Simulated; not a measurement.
# The cost of calculations on InPH3F3

InPH3F3 (SMILES [F][InH2-][PH+](F)F) has 8 atoms, and is taken here as neutral and with spin multiplicity 1. A run at the r²SCAN-D4/def2-SVP level (101 basis functions) finished in 2.1 s, on 2 threads of an Arm Neoverse V2. Every run below took under ten seconds.

Neighbour distances include: In–P 2.76 Å, In–F 2.02 Å, P–F 1.61 to 1.62 Å, In–H 1.68 to 1.69 Å. Single points, run with an electronic-structure code. Each one ran with 2 threads of an Arm Neoverse V2.

| Method | Basis | Energy (hartree) | HOMO–LUMO gap (eV) | Wall time | Notes |
| --- | --- | --- | --- | --- | --- |
| r²SCAN-D4 | def2-SVP (101 functions) | −832.42389 | 4.93 | 2.1 s | no search from other starts; core potential |
| HF | STO-3G (54 functions) | −6315.60115 | – | 0.48 s |  |

No cost ratio is given, since the runs differ in settings.

The r²SCAN-D4/def2-SVP run was launched with `dft run input.yaml --threads 2 --pin off --max-ram 5220MiB --events-out events.jsonl --progress --plain --runs-dir runs`.

Times are wall-clock times, each measured once on a host shared with other jobs, which makes it rough. The program was a development build of December 2026, and later builds may differ in speed. Unless noted, its times include a search for a lower state from other starts. The results hold for the settings shown, and need not be converged.
